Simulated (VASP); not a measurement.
# CrMnAs at 3 levels of theory: results, times and hardware

The system is a crystal of composition CrMnAs. A run at the MS2 level (6 atoms, 6×6×4 k mesh) finished in 26 min in VASP, with 1 MPI rank on an Intel Xeon 6975P-C (Granite Rapids).

Cell: 6 atoms, space group P4/nmm, edges of 3.578, 3.578 and 6.126 Å, angles of 90°, 13.07 Å³ per atom. Single points with forces, stress and populations, computed with VASP 6.6.1. Settings: plane waves to 520 eV with PAW (As, Cr_pv, Mn_pv); spin-polarised. Each run used 1 MPI rank on an Intel Xeon 6975P-C (Granite Rapids).

| Method | k mesh | Gap (eV) | Pressure (GPa) | Largest force (eV/Å) | Net moment (μB) | Wall time | Notes |
| --- | --- | --- | --- | --- | --- | --- | --- |
| PBE | 8×8×5 | none | 0.4 | 0.199 | 5.56 | 3.2 min |  |
| MS2 | 6×6×4 | none | −4.5 | 0.190 | 5.22 | 26 min | also bands on a path |
| TPSS | 6×6×4 | none | −1.2 | 0.527 | 6.83 | 18 min | also bands on a path |

No ratio to PBE is drawn for MS2 or TPSS, since the runs differ in settings.

The MS2 run was launched with `mpirun -np 1 vasp_std > vasp.out`.

Each time is the wall time of a single run on a host shared with other jobs, which makes it rough. The results hold for the settings shown, and need not be converged.
